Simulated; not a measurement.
# What r²SCAN and PBE0 cost for C4H5Cl

C4H5Cl (SMILES C=CC(=C)Cl) has 10 atoms, and is taken here as neutral and with spin multiplicity 3, which need not be its ground state. A run at the PBE0/def2-TZVPD level (239 basis functions) needed 13 s, on 2 threads of an Intel Xeon at 2.7 GHz. Every run below took under a minute.

Neighbour distances: C–Cl 1.76 Å, C–C 1.35 to 1.46 Å, C–H 1.10 Å. Single point, run with an electronic-structure code. Settings: def2-TZVPD (239 functions); unrestricted. PBE0 took 13 s on 2 threads of an Intel Xeon at 2.7 GHz. Result: energy −615.20630 hartree.

Another geometry was used too. Neighbour distances: C–Cl 1.74 Å, C–C 1.33 to 1.45 Å, C–H 1.07 to 1.08 Å. Single point, computed with an electronic-structure code. Settings: def2-SVP (99 functions); unrestricted; no search from other starts. r²SCAN-D4 took 4.5 s on 2 threads of an Intel Xeon at 2.5 GHz (Skylake/Cascade Lake). Result: energy −615.09389 hartree.

The PBE0/def2-TZVPD run was launched with `dft run input.yaml --threads 2 --pin off --max-ram 4350MiB --events-out events.jsonl --progress --plain --runs-dir runs`.

Times are wall-clock times, each measured once on a host shared with other jobs, which makes it rough. The times of the program are those of a development build of December 2026. Unless noted, its times include a search for a lower state from other starts. The results hold for the settings shown, and need not be converged.
